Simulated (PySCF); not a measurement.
# C5H14N2Si at 2 levels of theory: results, times and hardware

C5H14N2Si (SMILES CCC(C)=NN(C)[SiH3]) has 22 atoms, and is taken here as neutral and with spin multiplicity 1. An NMR calculation at the PBE0/pcSseg-1 level (213 basis functions) took 42 s in PySCF, on 1 thread of an Arm Neoverse V1. Every run below took under five minutes.

Neighbour distances include: Si–N 1.74 Å, N–N 1.35 Å, C–N 1.26 to 1.46 Å, C–C 1.50 to 1.53 Å. NMR calculation with field gradients, run with PySCF 2.14.0 (with in-house routines). Settings: pcSseg-1 (213 functions); density fitting. PBE0 took 42 s on 1 thread of an Arm Neoverse V1. Result: mean C shielding 133.5 ppm, mean H shielding 28.94 ppm, HOMO–LUMO gap 6.45 eV.

Another geometry was used too. Neighbour distances include: Si–N 1.81 Å, N–N 1.30 Å, C–N 1.26 to 1.44 Å, C–C 1.48 to 1.53 Å. Single point, computed with PySCF 2.14.0 (with in-house routines). Settings: ma-def2-SVP (218 functions); density fitting. CAM-B3LYP-D3(BJ) took 79 s on 1 thread of an Intel Xeon at 2.5 GHz. Result: energy −597.42786 hartree, HOMO–LUMO gap 6.52 eV, dipole 1.65 D.

Times are wall-clock times, each measured once on a shared host, where other jobs can slow it. The results hold for the settings shown, and need not be converged.
